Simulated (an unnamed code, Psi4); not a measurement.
# Timings for MgHF: PBE and more

MgHF (SMILES [F][MgH]) has 3 atoms, and is taken here as neutral and with spin multiplicity 3, which need not be its ground state.

Neighbour distances: Mg–F 1.76 Å, Mg–H 1.69 Å. Single points, run with the unnamed code. Settings: STO-3G (15 functions); unrestricted. Hardware for each run: 1 thread of an AMD EPYC 9R14 (Zen 4).

| Method | Energy (hartree) | Correlation energy (hartree) | Wall time | Notes |
| --- | --- | --- | --- | --- |
| BLYP | −296.23417 | – | 12 s |  |
| PBE | −296.04776 | – | 9.9 s |  |
| r²SCAN | −296.21923 | – | 31 s |  |
| HF | −295.45759 | – | 0.18 s |  |
| HSE06 | −296.07430 | – | 35 s |  |
| PBE0 | −296.08232 | – | 35 s |  |
| ωB97X | −296.22996 | – | 12 s |  |
| B2PLYP | −296.03258 | – | 41 s | 2 frozen orbitals |
| MP2 | −295.48804 | −0.03045 | 0.24 s | 2 frozen orbitals |
| RPA@PBE | −295.61705 | −0.22536 | 16 s | 2 frozen orbitals |
| CCSD(T) | −295.49771 | −0.04012 | 0.42 s | 2 frozen orbitals |
| CCSDT | −295.49781 | −0.04023 | 1.6 s | 2 frozen orbitals |
| CCSDT(Q) | −295.49783 | −0.04024 | 3.6 s | 2 frozen orbitals |
| CCSDTQ | −295.49783 | −0.04024 | 83 s | 2 frozen orbitals |
| full CI | −295.50209 | – | 2.1 s | 2 frozen orbitals |

No ratio to PBE is drawn for the higher levels, because of different settings or searches for a lower state. CCSDTQ lies 0.12 millihartree below CCSD(T).

The geometry is the same as above. Single points, run with Psi4 1.11. Settings: unrestricted.

| Method | Basis | Energy (hartree) | Correlation energy (hartree) | Dipole (D) | Hardware | Notes |
| --- | --- | --- | --- | --- | --- | --- |
| revPBE | def2-TZVPPD (92 functions) | −300.34997 | – | 4.72 | 1 thread, AMD EPYC 7R43 (Zen 3) | also forces |
| r²SCAN | def2-TZVPPD (92 functions) | −300.35705 | – | 5.29 | 1 thread, AMD EPYC 7R43 (Zen 3) | also forces |
| B3LYP | 6-31G* (36 functions) | −300.37141 | – | 4.67 | 1 thread, Intel Xeon Platinum 8259CL (Cascade Lake) | Cartesian functions |
| DSD-PBEP86 | def2-TZVPPD (92 functions) | −300.11041 | – | – | 1 thread, Intel Xeon Platinum 8259CL (Cascade Lake) | 2 frozen orbitals; density fitting for correlation |
| MP3 | def2-TZVPPD (92 functions) | −299.99498 | −0.44699 | – | 1 thread, Intel Xeon Platinum 8259CL (Cascade Lake) | 2 frozen orbitals |

Neighbour distances: Mg–F 1.76 Å, Mg–H 1.69 Å. Single points, computed with the unnamed code. Settings: 6-31G (24 functions). Hardware for each run: 1 thread of an Arm Neoverse N1.

| Method | Energy (hartree) | Wall time | Notes |
| --- | --- | --- | --- |
| PBE | −300.10814 | 7.5 s | unrestricted |
| MRCISD+Q(4,4) | −299.59413 | 4.7 s | restricted open-shell |

No cost ratio is given, since the runs differ in settings.

The MP3/def2-TZVPPD run was launched with `psi4 --qcschema job.json -n 1 --memory 1600MB`.

Each time is the wall time of a single run on a host shared with other jobs, which makes it rough. The unnamed code was a development build of December 2026, and later builds may differ in speed. Unless noted, its times include a search for a lower state from other starts. Results belong to these settings; their convergence is not shown here.
